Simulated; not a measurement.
Timings for Cs2AgGaBr6: PBE and r²SCAN

The system is a crystal of composition Cs2AgGaBr6. A run at the r²SCAN level (10 atoms, 4×4×4 k mesh) took 1.8 min, on 2 threads of an Intel Xeon at 2.5 GHz (Skylake/Cascade Lake). Every run below took under five minutes.

Cell: 10 atoms, space group Fm-3m, edges of 7.769 Å, angles of 60°, 33.16 Å³ per atom. Single points with forces, stress, Bader charges and fields on a grid, run with an electronic-structure code. Settings: plane waves to 500 eV with PAW; a 4×4×4 k mesh; no spin polarisation. Each one ran with 2 threads of an Intel Xeon at 2.5 GHz (Skylake/Cascade Lake).

Method  Gap (eV)  Pressure (GPa)  Largest force (eV/Å)  Wall time
PBE     none      0.0             0.027                 89 s
r²SCAN  0.50      −1.2            0.127                 1.8 min

No cost ratio is given, since the runs differ in settings. r²SCAN gives a gap of 0.50 eV where PBE gives none.

The r²SCAN run was launched with:
    dft run input.yaml --threads 2 --pin off --max-ram 4096MiB --backend cpu --events-out ev --progress --plain --runs-dir out

Each time is the wall time of a single run on a shared host, where other jobs can slow it. The program was a development build of December 2026, and later builds may differ in speed. Gaps are read on the k mesh, which can miss the band edges. The results hold for the settings shown, and need not be converged.
